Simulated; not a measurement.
The cost of calculations on C20H12S5

C20H12S5 (SMILES c1csc(-c2ccc(-c3ccc(-c4ccc(-c5cccs5)s4)s3)s2)c1) has 37 atoms, and is taken here as neutral and with spin multiplicity 3, which need not be its ground state. A run at the PBE0-D4/def2-TZVP level (877 basis functions) needed 40 s, on one NVIDIA H100 GPU and 2 threads of an AMD EPYC 7R13 (Zen 3).

Neighbour distances: C–S 1.73 to 1.75 Å, C–C 1.38 to 1.45 Å, C–H 1.10 Å. Single points, run with an electronic-structure code. Settings: def2-TZVP (877 functions); unrestricted; no search from other starts; density fitting. Hardware for each run: one NVIDIA H100 GPU and 2 threads of an AMD EPYC 7R13 (Zen 3).

Method   Energy (hartree)  Wall time  Notes
PBE-D4   −2758.84428       15 s       started from an earlier run
PBE0-D4  −2759.02541       40 s

No cost ratio is given, since the runs differ in settings.

The PBE0-D4 run was launched with:
    dft run in.yaml --threads 2 --pin off --events-out ev --progress --plain --max-ram 32768MiB --backend cuda --devices 0, --max-vram 18GiB

Each time is the wall time of a single run on a host shared with other jobs, which makes it rough. Other jobs may have used the GPU too. The times of the program are those of a development build of December 2026. The results hold for the settings shown, and need not be converged.
